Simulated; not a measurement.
# How long does CCSD(T) take for CHCl2?

CHCl2 has 4 atoms, and is taken here as neutral and with spin multiplicity 2. A run at the CCSD(T)/def2-TZVPP level (129 basis functions) finished in 27 s, on 2 threads of an Arm Neoverse V2. Every run below took under a minute.

Neighbour distances: C–Cl 1.63 Å, Cl–H 1.31 Å. No bond of normal length joins CCl and HCl, which come within 1.98 Å. Single points, computed with an electronic-structure code. Settings: def2-TZVPP (129 functions); unrestricted. Each one ran with 2 threads of an Arm Neoverse V2.
- PBE-D4: 4.5 s; energy −958.56677 hartree
- r²SCAN-D4: 9.5 s; energy −958.90453 hartree
- B3LYP-D4: 4.3 s; energy −959.02612 hartree
- PBE0-D4: 5.0 s; energy −958.63787 hartree
- ωB97M-V: 17 s; energy −958.92464 hartree
- CCSD(T) (11 frozen orbitals): 27 s; energy −957.92789 hartree, correlation energy −0.57801 hartree

No ratio to PBE-D4 is drawn for the higher levels, because of different settings or searches for a lower state.

The CCSD(T) run was launched with `dft run in.yaml --threads 2 --pin off --events-out ev --progress --plain --max-ram 4352MiB`.

Times are wall-clock times, each measured once on a host shared with other jobs, which makes it rough. The times of the program are those of a development build of December 2026. Unless noted, its times include a search for a lower state from other starts. Results belong to these settings; their convergence is not shown here.
